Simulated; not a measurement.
# Si8H8 at 3 levels of theory: results, times and hardware

Si8H8 has 16 atoms, and is taken here as neutral and with spin multiplicity 1. A run at the PBE0-D4/def2-TZVP level (344 basis functions) needed 21 s, on 4 threads of an Arm Neoverse V1.

Neighbour distances: Si–Si 2.31 to 2.70 Å, Si–H 1.50 Å. Single points, computed with an electronic-structure code. Settings: def2-TZVP (344 functions); no search from other starts. Each run used 4 threads of an Arm Neoverse V1.

| Method | Energy (hartree) | HOMO–LUMO gap (eV) | Wall time | Notes |
| --- | --- | --- | --- | --- |
| BLYP-D4 | −2320.80723 | 1.31 | 10 s | started from an earlier run |
| PBE-D4 | −2319.65456 | 1.30 | 9.5 s | started from an earlier run |
| PBE0-D4 | −2319.86669 | 2.75 | 21 s |  |

No ratio to PBE-D4 is drawn for PBE0-D4, since the runs differ in settings.

The PBE0-D4 run was launched with `dft run in.yaml --threads 4 --pin off --events-out ev --progress --plain --max-ram 6963MiB`.

Times are wall-clock times, each measured once on a host shared with other jobs, which makes it rough. The times of the program are those of a development build of December 2026. The results hold for the settings shown, and need not be converged.
